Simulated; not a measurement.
# What PBE and r²SCAN cost for Eu2IrPd3Si4

The system is a crystal of composition Eu2IrPd3Si4. A relaxation of cell and atoms at the r²SCAN level (10 atoms, 8×8×4 k mesh) finished in 6.1 min, on 8 threads of an Arm Neoverse V1. Every run below took under ten minutes.

Starting cell: 10 atoms, space group P-4m2, edges of 4.230, 4.230 and 10.197 Å, angles of 90°, 18.24 Å³ per atom. Relaxations of cell and atoms, computed with an electronic-structure code. Further output: populations and fields on a grid. Settings: an 8×8×4 k mesh; spin-polarised.
- PBE (plane waves to 420 eV with PAW): 3.5 min on 8 threads of an Intel Xeon Platinum 8259CL (Cascade Lake); relaxed volume 17.79 Å³/atom, no gap, net moment 13.86 μB
- r²SCAN (plane waves to 500 eV with PAW): 6.1 min on 8 threads of an Arm Neoverse V1; relaxed volume 17.60 Å³/atom, no gap, net moment 14.38 μB

No ratio is drawn from the two times, since the runs differ in hardware and settings.

The r²SCAN run was launched with `dft run input.yaml --threads 8 --pin off --max-ram 14336MiB --backend cpu --events-out ev --progress --plain --runs-dir out`.

Each time is the wall time of a single run on a host shared with other jobs, which makes it rough. The times of the program are those of a development build of December 2026. Some runs may not have reached the lowest state. The results hold for the settings shown, and need not be converged.
